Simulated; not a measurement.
# Mg2H: results and run times by method

Mg2H has 3 atoms, and is taken here as neutral and with spin multiplicity 2. A run at the RPA@PBE/aug-cc-pVDZ level (63 basis functions) needed 17 s, on 1 thread of an Arm Neoverse V2. Every run below took under a minute.

Neighbour distances: Mg–Mg 2.84 Å, Mg–H 1.85 Å. Single points, run with an electronic-structure code. Settings: aug-cc-pVDZ (63 functions); unrestricted. Each one ran with 1 thread of an Arm Neoverse V2.

| Method | Energy (hartree) | Correlation energy (hartree) | Dipole (D) | Wall time | Notes |
| --- | --- | --- | --- | --- | --- |
| PBE | −400.42863 | – | – | 10 s |  |
| r²SCAN | −400.62383 | – | 1.85 | 26 s | also forces |
| HF | −399.74737 | – | – | 2.5 s |  |
| B3LYP | −400.72172 | – | – | 14 s |  |
| CAM-B3LYP | −400.67114 | – | – | 6.5 s |  |
| HSE06 | −400.45609 | – | – | 15 s |  |
| B2PLYP | −400.44326 | – | – | 9.5 s | 10 frozen orbitals |
| MP2 | −399.79064 | −0.04327 | – | 1.8 s | 10 frozen orbitals |
| RPA@PBE | −399.88038 | −0.17182 | – | 17 s | 10 frozen orbitals |

No ratio to PBE is drawn for the higher levels, because of different settings or searches for a lower state. ⟨S²⟩ of the unrestricted determinant reaches 1.33, against 0.75 for a pure spin state.

The RPA@PBE run was launched with `dft run in.yaml --threads 1 --pin off --events-out ev --progress --plain --max-ram 2393MiB`.

Times are wall-clock times, each measured once on a host shared with other jobs, which makes it rough. The program was a development build of December 2026, and later builds may differ in speed. Unless noted, its times include a search for a lower state from other starts. The results hold for the settings shown, and need not be converged.
